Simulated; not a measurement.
# Timings for ZnGaNH4O: LDA, CCSD(T) and more

ZnGaNH4O (SMILES [OH][Zn][NH][GaH2]) has 8 atoms, and is taken here as neutral and with spin multiplicity 1. A run at the CCSD(T)/def2-TZVPP level (230 basis functions) needed 2.8 min, on 4 threads of an Arm Neoverse V2. Every run below took under five minutes.

Neighbour distances include: Zn–O 1.77 Å, Ga–N 1.82 Å, Zn–N 1.81 Å, Ga–H 1.56 to 1.57 Å. Single points, run with an electronic-structure code. Each run used 4 threads of an Arm Neoverse V2.

| Method | Basis | Energy (hartree) | Correlation energy (hartree) | HOMO–LUMO gap (eV) | Dipole (D) | Wall time | Notes |
| --- | --- | --- | --- | --- | --- | --- | --- |
| LDA | def2-TZVPP (230 functions) | −3829.80760 | – | 4.49 | – | 1.1 s |  |
| revPBE-D4 | def2-TZVPP (230 functions) | −3836.43861 | – | 4.54 | – | 1.9 s |  |
| B97M-V | def2-TZVPP (230 functions) | −3835.97084 | – | 4.83 | – | 8.5 s |  |
| r²SCAN-D4 | def2-TZVPP (230 functions) | −3836.63840 | – | 5.04 | 1.60 | 4.7 s | also forces |
| HSE06-D4 | def2-TZVPP (230 functions) | −3836.07262 | – | 5.78 | – | 3.8 s |  |
| PBE0-D4 | def2-TZVPP (230 functions) | −3836.08132 | – | 6.55 | – | 3.1 s |  |
| r²SCANh-D4 | def2-TZVPP (230 functions) | −3836.60213 | – | 5.78 | – | 5.5 s |  |
| B2PLYP | def2-TZVPP (230 functions) | −3835.99454 | – | – | – | 5.5 s | 20 frozen orbitals |
| MP2 | def2-QZVPP (423 functions) | −3834.39599 | −1.52554 | – | – | 18 s | 20 frozen orbitals |
| RPA@PBE | def2-TZVPP (230 functions) | −3834.39940 | −1.71499 | – | – | 4.7 s | 20 frozen orbitals |
| CCSD(T) | def2-TZVPP (230 functions) | −3833.98643 | −1.20645 | – | – | 2.8 min | 20 frozen orbitals |

At the same numerical settings on the same kind of machine, B2PLYP/def2-TZVPP took about 4.8 times as long as LDA/def2-TZVPP, RPA@PBE/def2-TZVPP about 4.1 times and CCSD(T)/def2-TZVPP about 150 times. No ratio to LDA/def2-TZVPP is drawn for r²SCAN-D4/def2-TZVPP or MP2/def2-QZVPP, since the runs differ in settings.

The CCSD(T)/def2-TZVPP run was launched with `dft run in.yaml --threads 4 --pin off --events-out ev --progress --plain --max-ram 10444MiB`.

Times are wall-clock times, each measured once on a host shared with other jobs, which makes it rough. The program was a development build of December 2026, and later builds may differ in speed. Unless noted, its times include a search for a lower state from other starts. Results belong to these settings; their convergence is not shown here.
